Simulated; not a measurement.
# CH4F2NSi at 2 levels of theory: results, times and hardware

CH4F2NSi (SMILES NC[Si+](F)F) has 9 atoms, and is taken here with a charge of +1 and with spin multiplicity 1. A run at the r²SCAN-D4/def2-SVP level (94 basis functions) took 1.7 s, on 1 thread of an Intel Xeon Platinum 8488C (Sapphire Rapids).

Neighbour distances include: Si–F 1.57 Å, Si–C 2.06 Å, C–N 1.38 Å, N–H 1.01 Å. Single points, computed with an electronic-structure code. Each run used 1 thread of an Intel Xeon Platinum 8488C (Sapphire Rapids).
- r²SCAN-D4 (def2-SVP, 94 functions; no search from other starts): 1.7 s; energy −583.74263 hartree, HOMO–LUMO gap 3.77 eV
- HF (STO-3G, 33 functions): 0.20 s; energy −574.95431 hartree

No ratio is drawn from the two times, since the runs differ in settings.

The r²SCAN-D4/def2-SVP run was launched with `dft run input.yaml --threads 1 --pin off --max-ram 2610MiB --events-out events.jsonl --progress --plain --runs-dir runs`.

Each time is the wall time of a single run on a host shared with other jobs, which makes it rough. The program was a development build of December 2026, and later builds may differ in speed. Unless noted, its times include a search for a lower state from other starts. Results belong to these settings; their convergence is not shown here.
